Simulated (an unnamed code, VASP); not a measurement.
# NbAu3O4 at 2 levels of theory: results, times and hardware

The system is a crystal of composition NbAu3O4. A relaxation of cell and atoms at the r²SCAN+rVV10 level (8 atoms, 4×4×8 k mesh) took 85 s in the unnamed code, on 4 threads of an Arm Neoverse V1.

Starting cell: 8 atoms, space group Cmmm, edges of 6.563, 6.563 and 2.938 Å, angles of 90°, 90° and 117°, 14.09 Å³ per atom. Relaxation of cell and atoms, run with the unnamed code. Settings: plane waves to 500 eV with PAW; a 4×4×8 k mesh; no spin polarisation. r²SCAN+rVV10 took 85 s on 4 threads of an Arm Neoverse V1. Result: relaxed volume 14.22 Å³/atom, no gap.

The cell is the same as at the start above. Single point with forces and stress, computed with VASP 6.6.1. Settings: plane waves to 600 eV with PAW (Au, Nb_sv, O); a 4×4×6 k mesh; no spin polarisation; PBEsol with 1 MPI rank on an Intel Xeon. Result: no gap, pressure −0.3 GPa, largest force 0.014 eV/Å.

The r²SCAN+rVV10 run was launched with `dft run input.yaml --threads 4 --pin off --max-ram 4608MiB --backend cpu --events-out ev --progress --plain --runs-dir out`.

Each time is the wall time of a single run on a host shared with other jobs, which makes it rough. The unnamed code was a development build of December 2026, and later builds may differ in speed. The results hold for the settings shown, and need not be converged.
